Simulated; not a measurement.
# How long does r²SCAN take for C3HO?

C3HO (SMILES [C-]#C.[C-]#[O+]) has 5 atoms, and is taken here with a charge of −1 and with spin multiplicity 1. A run at the r²SCAN-D4/def2-SVPD level (91 basis functions) took 2.6 s, on 1 thread of an Intel Xeon at 2.5 GHz (Skylake/Cascade Lake). Every run below took under ten seconds.

Neighbour distances: C–O 1.18 Å, C–C 1.21 Å, C–H 1.13 Å. No bond of normal length joins CO and C2H, which come within 1.60 Å. Single points, run with an electronic-structure code. Each one ran with 1 thread of an Intel Xeon at 2.5 GHz (Skylake/Cascade Lake).

| Method | Basis | Energy (hartree) | Wall time | Notes |
| --- | --- | --- | --- | --- |
| r²SCAN-D4 | def2-SVPD (91 functions) | −189.75524 | 2.6 s | no search from other starts |
| HF | STO-3G (21 functions) | −186.25980 | 0.29 s |  |

No ratio is drawn from the two times, since the runs differ in settings.

The r²SCAN-D4/def2-SVPD run was launched with `dft run input.yaml --threads 1 --pin off --max-ram 2610MiB --events-out events.jsonl --progress --plain --runs-dir runs`.

Each time is the wall time of a single run on a shared host, where other jobs can slow it. The program was a development build of December 2026, and later builds may differ in speed. Unless noted, its times include a search for a lower state from other starts. The results hold for the settings shown, and need not be converged.
